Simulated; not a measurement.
# The cost of calculations on C5H6FPSi

C5H6FPSi (SMILES Fc1pcccc1[SiH3]) has 14 atoms, and is taken here as neutral and with spin multiplicity 1. A run at the CCSD(T)/def2-SVP level (150 basis functions) took 1.9 min, on 2 threads of an Intel Xeon at 2.5 GHz (Skylake/Cascade Lake). Every run below took under five minutes.

Neighbour distances include: C–P 1.74 to 1.76 Å, Si–C 1.90 Å, C–F 1.36 Å, C–C 1.39 to 1.41 Å. Single points, computed with an electronic-structure code. Hardware for each run: 2 threads of an Intel Xeon at 2.5 GHz (Skylake/Cascade Lake).
- MP2 (def2-TZVPP, 354 functions; 16 frozen orbitals): 64 s; energy −923.34871 hartree, correlation energy −1.30248 hartree
- CCSD(T) (def2-SVP, 150 functions; 16 frozen orbitals): 1.9 min; energy −922.63692 hartree, correlation energy −1.14624 hartree

No cost ratio is given, since the runs differ in settings.

Another geometry was used too. Neighbour distances include: C–P 1.73 to 1.74 Å, Si–C 1.90 Å, C–F 1.36 Å, C–C 1.38 to 1.39 Å. Single point, run with an electronic-structure code. Settings: def2-SVP (150 functions); no search from other starts. r²SCAN-D4 took 6.3 s on 2 threads of an Intel Xeon at 2.5 GHz (Skylake/Cascade Lake). Result: energy −924.18616 hartree, HOMO–LUMO gap 4.09 eV.

The CCSD(T)/def2-SVP run was launched with `dft run input.yaml --threads 2 --pin off --max-ram 5220MiB --events-out events.jsonl --progress --plain --runs-dir runs`.

Each time is the wall time of a single run on a shared host, where other jobs can slow it. The program was a development build of December 2026, and later builds may differ in speed. Unless noted, its times include a search for a lower state from other starts. The results hold for the settings shown, and need not be converged.
